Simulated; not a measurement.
The cost of calculations on C5H9NO

C5H9NO has 16 atoms, and is taken here with a charge of +1 and with spin multiplicity 2. A run at the CCSD(T)/def2-TZVPP level (343 basis functions) finished in 2.7 min, on one NVIDIA H100 GPU and 2 threads of an AMD EPYC 7R13 (Zen 3). Every run below took under five minutes.

Neighbour distances: C–O 1.41 Å, C–N 1.15 Å, C–C 1.48 to 1.53 Å, C–H 1.09 to 1.10 Å. Single points, run with an electronic-structure code. Settings: unrestricted. Hardware for each run: one NVIDIA H100 GPU and 2 threads of an AMD EPYC 7R13 (Zen 3).

Method     Basis                       Energy (hartree)  Correlation energy (hartree)  Wall time  Notes
PBE-D4     def2-TZVPP (343 functions)  −325.25567        –                             15 s
r²SCAN-D4  def2-TZVPP (343 functions)  −325.46637        –                             12 s
B3LYP-D4   def2-TZVPP (343 functions)  −325.66999        –                             14 s
PBE0-D4    def2-TZVPP (343 functions)  −325.26785        –                             12 s
ωB97M-V    def2-TZVPP (343 functions)  −325.50506        –                             28 s
B2PLYP     def2-TZVPP (343 functions)  −325.37084        –                             14 s       7 frozen orbitals
MP2        def2-QZVPP (669 functions)  −324.95812        −1.29138                      39 s       7 frozen orbitals
CCSD(T)    def2-TZVPP (343 functions)  −324.97785        −1.32542                      2.7 min    7 frozen orbitals

No ratio to PBE-D4/def2-TZVPP is drawn for the higher levels, because of different settings or searches for a lower state.

The CCSD(T)/def2-TZVPP run was launched with:
    dft run in.yaml --threads 2 --pin off --events-out ev --progress --plain --max-ram 22528MiB --backend cuda --devices 0, --max-vram 18GiB

Times are wall-clock times, each measured once on a host shared with other jobs, which makes it rough. Other jobs may have used the GPU too. The times of the program are those of a development build of December 2026. Unless noted, its times include a search for a lower state from other starts. Results belong to these settings; their convergence is not shown here.
